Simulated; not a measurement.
# BeInNS at 3 levels of theory: results, times and hardware

BeInNS has 4 atoms, and is taken here as neutral and with spin multiplicity 1. A run at the CCSD(T)/def2-TZVPP level (142 basis functions) needed 2.0 min, on 1 thread of an AMD EPYC (Zen 3). Every run below took under five minutes.

Neighbour distances include: In–S 2.90 Å, In–N 2.20 Å, N–S 2.15 Å, Be–S 1.90 Å. Single points, computed with an electronic-structure code. Settings: core potential. Each run used 1 thread of an AMD EPYC (Zen 3).

| Method | Basis | Energy (hartree) | Correlation energy (hartree) | HOMO–LUMO gap (eV) | Dipole (D) | Wall time | Notes |
| --- | --- | --- | --- | --- | --- | --- | --- |
| PBE0 | def2-TZVPD (161 functions) | −657.61592 | – | 2.95 | 3.34 | 20 s | also forces |
| CCSD(T) | def2-TZVPP (142 functions) | −656.58832 | −0.76009 | – | – | 2.0 min | 10 frozen orbitals |

No ratio is drawn from the two times, since the runs differ in settings.

Another geometry was used too. Neighbour distances include: In–S 2.65 Å, In–N 2.18 Å, N–S 1.92 Å, Be–S 1.96 Å. Single point, computed with an electronic-structure code. Settings: def2-SVP (67 functions); no search from other starts; core potential. r²SCAN-D4 took 3.6 s on 1 thread of an AMD EPYC (Zen 3). Result: energy −657.60458 hartree.

The CCSD(T)/def2-TZVPP run was launched with `dft run input.yaml --threads 1 --pin off --max-ram 2610MiB --events-out events.jsonl --progress --plain --runs-dir runs`.

Each time is the wall time of a single run on a shared host, where other jobs can slow it. The program was a development build of December 2026, and later builds may differ in speed. Unless noted, its times include a search for a lower state from other starts. Results belong to these settings; their convergence is not shown here.
